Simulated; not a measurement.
# Ta4N4: results and run times by method

Ta4N4 has 8 atoms, and is taken here as neutral and with spin multiplicity 3, which need not be its ground state. A run at the MP2/def2-TZVP level (284 basis functions) finished in 63 s, on 4 threads of an Arm Neoverse V1, building on an earlier run.

Neighbour distances: Ta–Ta 2.63 to 3.02 Å, Ta–N 1.84 to 2.30 Å. Single points, run with an electronic-structure code. Settings: def2-TZVP (284 functions); unrestricted; no search from other starts; core potential; started from an earlier run. Each run used 4 threads of an Arm Neoverse V1.
- PBE-D4: 61 s; energy −447.20985 hartree
- r²SCAN-D4: 2.2 min; energy −447.29078 hartree
- BHLYP-D4: 2.7 min; energy −446.59518 hartree
- PBE0-D4: 2.3 min; energy −446.97305 hartree
- r²SCANh-D4: 3.4 min; energy −447.17456 hartree
- MP2 (4 frozen orbitals): 63 s; energy −445.70980 hartree, correlation energy −2.28407 hartree

No ratio to PBE-D4 is drawn for the higher levels, because of a start from an earlier run. ⟨S²⟩ of the unrestricted determinant reaches 3.09, against 2.00 for a pure spin state.

The MP2 run was launched with `dft run in.yaml --threads 4 --pin off --events-out ev --progress --plain --max-ram 4787MiB`.

Each time is the wall time of a single run on a shared host, where other jobs can slow it. The program was a development build of December 2026, and later builds may differ in speed. The results hold for the settings shown, and need not be converged.
